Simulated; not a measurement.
# The cost of calculations on B2SiH5

B2SiH5 (SMILES B[SiH]B) has 8 atoms, and is taken here as neutral and with spin multiplicity 2. A run at the CCSD(T)/def2-TZVPP level (174 basis functions) needed 48 s, on 2 threads of an Arm Neoverse V2. Every run below took under a minute.

Neighbour distances: B–Si 1.97 Å, Si–H 1.49 Å, B–H 1.19 to 1.20 Å. Single points, computed with an electronic-structure code. Settings: def2-TZVPP (174 functions); unrestricted. Hardware for each run: 2 threads of an Arm Neoverse V2.

| Method | Energy (hartree) | Correlation energy (hartree) | Wall time | Notes |
| --- | --- | --- | --- | --- |
| PBE-D4 | −341.87083 | – | 2.1 s |  |
| r²SCAN-D4 | −342.04975 | – | 4.4 s |  |
| B3LYP-D4 | −342.16213 | – | 3.0 s |  |
| PBE0-D4 | −341.91792 | – | 2.8 s |  |
| ωB97M-V | −342.04685 | – | 8.5 s |  |
| CCSD(T) | −341.51876 | −0.36951 | 48 s | 7 frozen orbitals |

No ratio to PBE-D4 is drawn for the higher levels, because of different settings or searches for a lower state.

The CCSD(T) run was launched with `dft run in.yaml --threads 2 --pin off --events-out ev --progress --plain --max-ram 4352MiB`.

Times are wall-clock times, each measured once on a host shared with other jobs, which makes it rough. The times of the program are those of a development build of December 2026. Unless noted, its times include a search for a lower state from other starts. Results belong to these settings; their convergence is not shown here.
